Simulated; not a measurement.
# The cost of calculations on C4H7CuN2O

C4H7CuN2O has 15 atoms, and is taken here as neutral and with spin multiplicity 1. A run at the CCSD(T)/def2-SVP level (164 basis functions) finished in 71 s, on 4 threads of an Arm Neoverse V2, building on an earlier run. Every run below took under five minutes.

Neighbour distances include: Cu–O 1.79 Å, Cu–C 1.87 Å, C–O 1.37 Å, C–N 1.35 to 1.38 Å. Single points, run with an electronic-structure code. Settings: no search from other starts. Hardware for each run: 4 threads of an Arm Neoverse V2.

| Method | Basis | Energy (hartree) | Correlation energy (hartree) | HOMO–LUMO gap (eV) | Wall time | Notes |
| --- | --- | --- | --- | --- | --- | --- |
| PBE-D4 | def2-TZVP (304 functions) | −1981.40347 | – | 2.38 | 3.4 s | started from an earlier run |
| r²SCAN-D4 | def2-TZVP (304 functions) | −1981.83946 | – | 2.74 | 7.0 s | started from an earlier run |
| HF | STO-3G (60 functions) | −1955.14699 | – | 7.00 | 1.5 s |  |
| BHLYP-D4 | def2-TZVP (304 functions) | −1981.76843 | – | 7.06 | 6.5 s | started from an earlier run |
| PBE0-D4 | def2-TZVP (304 functions) | −1981.40232 | – | 4.64 | 6.0 s | started from an earlier run |
| r²SCAN0-D4 | def2-TZVP (304 functions) | −1981.73001 | – | 4.91 | 9.0 s | started from an earlier run |
| MP2 | def2-TZVP (304 functions) | −1980.09143 | −1.74926 | – | 8.0 s | 16 frozen orbitals; started from an earlier run |
| RPA@PBE | def2-TZVP (304 functions) | −1980.77723 | −2.55926 | – | 13 s | 16 frozen orbitals; started from an earlier run |
| CCSD(T) | def2-SVP (164 functions) | −1979.17265 | −1.44501 | – | 71 s | 16 frozen orbitals; started from an earlier run |

No ratio to PBE-D4/def2-TZVP is drawn for the higher levels, because of different settings or a start from an earlier run.

The CCSD(T)/def2-SVP run was launched with `dft run in.yaml --threads 4 --pin off --events-out ev --progress --plain --max-ram 4787MiB`.

Each time is the wall time of a single run on a shared host, where other jobs can slow it. The times of the program are those of a development build of December 2026. The results hold for the settings shown, and need not be converged.
